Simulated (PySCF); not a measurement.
# What BP86 and PBE0 cost for CH3BClNO

CH3BClNO (SMILES N=CB(O)Cl) has 8 atoms, and is taken here as neutral and with spin multiplicity 1. A run at the PBE0/def2-SVP level (89 basis functions) needed 37 s in PySCF, on 1 thread of an Intel Xeon at 2.7 GHz.

Neighbour distances include: B–Cl 1.77 Å, C–N 1.27 Å, B–O 1.34 Å, B–C 1.57 Å. Single points with forces, computed with PySCF 2.14.0. Each one ran with 1 thread of an Intel Xeon at 2.7 GHz.
- BP86 (pcseg-1, 89 functions): 45 s; energy −655.00600 hartree, HOMO–LUMO gap 3.18 eV, dipole 2.87 D
- HF (def2-SVP, 89 functions): 11 s; energy −652.90279 hartree, HOMO–LUMO gap 13.67 eV, dipole 2.98 D
- B3LYP (6-31G*, 85 functions; Cartesian functions): 39 s; energy −655.00540 hartree, HOMO–LUMO gap 5.32 eV, dipole 2.90 D
- PBE0 (def2-SVP, 89 functions): 37 s; energy −654.35115 hartree, HOMO–LUMO gap 5.71 eV, dipole 2.95 D

With matching settings and hardware, PBE0/def2-SVP took about 3.4 times as long as HF/def2-SVP. No ratio to HF/def2-SVP is drawn for B3LYP/6-31G*, since the runs differ in settings.

The PBE0/def2-SVP run was launched with `OMP_NUM_THREADS=1 python run.py`.

Times are wall-clock times, each measured once on a shared host, where other jobs can slow it. Results belong to these settings; their convergence is not shown here.
